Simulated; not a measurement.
# What PBE and HSE06 cost for Sn8NO16

The system is a supercell of composition Sn8NO16 with a charge of −1 per cell. A run at the HSE06 level (25 atoms, 1×1×1 shifted k mesh) needed 15 s, on 8 threads of an AMD EPYC 7R43 (Zen 3), building on an earlier run. Every run below took under a minute.

Cell: 25 atoms, edges of 6.827, 6.827 and 6.476 Å, angles of 90°, 12.07 Å³ per atom. Single points with forces, run with an electronic-structure code. Settings: a 1×1×1 shifted k mesh; no spin polarisation. Each run used 8 threads of an AMD EPYC 7R43 (Zen 3).
- PBE (plane waves to 550 eV with PAW (an earlier set)): 2.3 s; gap 1.61 eV, largest force 0.012 eV/Å
- r²SCAN (plane waves to 500 eV with PAW (an earlier set)): 3.0 s; gap 2.06 eV, largest force 0.252 eV/Å
- HSE06 (plane waves to 420 eV with PAW (an earlier set); started from an earlier run; also populations and analysis of states): 15 s; gap 3.07 eV, largest force 0.707 eV/Å

No ratio to PBE is drawn for r²SCAN or HSE06, since the runs differ in settings.

The HSE06 run was launched with `dft run input.yaml --threads 8 --pin off --max-ram 18841MiB --backend cpu --events-out ev --progress --plain --runs-dir out`.

Times are wall-clock times, each measured once on a shared host, where other jobs can slow it. The times of the program are those of a development build of December 2026. Gaps lie between the cell's highest filled and lowest empty level on the k mesh. The 1×1×1 mesh is coarse, and a denser one would cost more. Results belong to these settings; their convergence is not shown here.
